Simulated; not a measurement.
# The cost of calculations on Al15N15Te

The system is a supercell of composition Al15N15Te. A run at the HSE06 level (31 atoms, 1×1×1 shifted k mesh) took 13 s, on 8 threads of an Intel Xeon Platinum 8375C (Ice Lake), building on an earlier run. Every run below took under a minute.

Cell: 31 atoms, edges of 6.260, 6.260 and 10.035 Å, angles of 90°, 90° and 120°, 10.98 Å³ per atom. Single points with forces, run with an electronic-structure code. Settings: a 1×1×1 shifted k mesh; no spin polarisation. Each one ran with 8 threads of an Intel Xeon Platinum 8375C (Ice Lake).
- LDA (plane waves to 420 eV with PAW (an earlier set)): 2.4 s; gap 0.76 eV, largest force 0.114 eV/Å
- PBE (plane waves to 550 eV with PAW (an earlier set)): 3.2 s; gap 0.81 eV, largest force 0.022 eV/Å
- r²SCAN (plane waves to 500 eV with PAW (an earlier set)): 4.1 s; gap 0.99 eV, largest force 0.182 eV/Å
- HSE06 (plane waves to 420 eV with PAW (an earlier set); started from an earlier run; also populations and analysis of states): 13 s; gap 1.61 eV, largest force 0.197 eV/Å

No ratio to PBE is drawn for r²SCAN or HSE06, since the runs differ in settings. The gap is 0.85 eV wider with HSE06 than with LDA. At one k point in this cell, the results of HSE06 may be off.

The HSE06 run was launched with `dft run input.yaml --threads 8 --pin off --max-ram 18841MiB --backend cpu --events-out ev --progress --plain --runs-dir out`.

Each time is the wall time of a single run on a host shared with other jobs, which makes it rough. The program was a development build of December 2026, and later builds may differ in speed. Gaps lie between the cell's highest filled and lowest empty level on the k mesh. The 1×1×1 mesh is coarse, and a denser one would cost more. The results hold for the settings shown, and need not be converged.
